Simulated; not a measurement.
# The cost of calculations on CH3OSSi

CH3OSSi has 7 atoms, and is taken here with a charge of −1 and with spin multiplicity 1. A run at the CCSD(T)/def2-TZVPPD level (227 basis functions) finished in 1.7 min, on 2 threads of an Intel Xeon Platinum 8259CL (Cascade Lake).

Neighbour distances include: S–O 1.51 Å, C–S 1.73 Å, Si–C 1.77 Å, S–H 1.37 Å. Single points, computed with an electronic-structure code. Settings: def2-TZVPPD (227 functions). Each one ran with 2 threads of an Intel Xeon Platinum 8259CL (Cascade Lake).
- PBE-D4: 3.7 s; energy −802.41627 hartree
- r²SCAN-D4: 5.5 s; energy −802.73709 hartree
- B3LYP-D4: 4.9 s; energy −802.90090 hartree
- PBE0-D4: 5.0 s; energy −802.46504 hartree, HOMO–LUMO gap 4.19 eV
- ωB97M-V: 14 s; energy −802.76487 hartree
- CCSD(T) (12 frozen orbitals): 1.7 min; energy −801.71338 hartree, correlation energy −0.79016 hartree

On like hardware and at like settings, r²SCAN-D4 took about 1.5 times as long as PBE-D4, ωB97M-V about 3.7 times and CCSD(T) about 28 times.

The CCSD(T) run was launched with `dft run in.yaml --threads 2 --pin off --events-out ev --progress --plain --max-ram 4352MiB`.

Times are wall-clock times, each measured once on a shared host, where other jobs can slow it. The times of the program are those of a development build of December 2026. Unless noted, its times include a search for a lower state from other starts. Results belong to these settings; their convergence is not shown here.
